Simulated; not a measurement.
The cost of calculations on ZrH2OClF3

ZrH2OClF3 has 8 atoms, and is taken here as neutral and with spin multiplicity 1. A geometry optimisation at the B3LYP-D4/def2-SVP level (115 basis functions) needed 29 s, on 4 threads of an Arm Neoverse V1.

Neighbour distances at the start: Zr–Cl 2.48 Å, Zr–F 1.89 to 1.90 Å, O–H 0.97 to 0.99 Å. No bond of normal length joins ZrClF3 and H2O, which come within 2.57 Å. Geometry optimisation, run with an electronic-structure code. Settings: def2-SVP (115 functions); core potential. B3LYP-D4 took 29 s on 4 threads of an Arm Neoverse V1. Result: energy −883.17820 hartree, dipole 5.01 D.

Neighbour distances at the start: Zr–Cl 2.70 Å, Zr–F 1.90 Å, O–H 0.98 Å. No bond of normal length joins ZrClF3 and H2O, which come within 2.63 Å. Geometry optimisation, run with an electronic-structure code. Settings: def2-SVP (115 functions); core potential. revPBE took 28 s on 2 threads of an AMD EPYC 7R43 (Zen 3). Result: energy −882.96240 hartree, dipole 4.55 D.

The B3LYP-D4 run was launched with:
    dft run input.yaml --threads 4 --pin off --max-ram 5120MiB --backend cpu --events-out ev --progress --plain --runs-dir out

Each time is the wall time of a single run on a host shared with other jobs, which makes it rough. The program was a development build of December 2026, and later builds may differ in speed. Unless noted, its times include a search for a lower state from other starts. Results belong to these settings; their convergence is not shown here.
